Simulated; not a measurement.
# The cost of calculations on BiHSe2O6

The system is a crystal of composition BiHSe2O6. A run at the r²SCAN level (20 atoms, 5×5×2 k mesh) took 3.3 min, on 1 thread of an Arm Neoverse V2. Every run below took under five minutes.

Cell: 20 atoms, space group Cc, edges of 4.622, 4.622 and 16.455 Å, angles of 90.1°, 90.1° and 103.6°, 17.08 Å³ per atom. Single points with forces, stress, populations and field gradients, computed with an electronic-structure code. Settings: a 5×5×2 k mesh; no spin polarisation. Hardware for each run: 1 thread of an Arm Neoverse V2.
- PBE (plane waves to 420 eV with PAW): 85 s; gap 3.68 eV, pressure −0.6 GPa, largest force 0.345 eV/Å
- r²SCAN (plane waves to 500 eV with PAW; also fields on a grid): 3.3 min; gap 4.10 eV, pressure −4.5 GPa, largest force 1.142 eV/Å

No ratio is drawn from the two times, since the runs differ in settings.

The r²SCAN run was launched with `dft run input.yaml --threads 1 --pin off --max-ram 2560MiB --backend cpu --events-out ev --progress --plain --runs-dir out`.

Each time is the wall time of a single run on a shared host, where other jobs can slow it. The program was a development build of December 2026, and later builds may differ in speed. Gaps are read on the k mesh, which can miss the band edges. The results hold for the settings shown, and need not be converged.
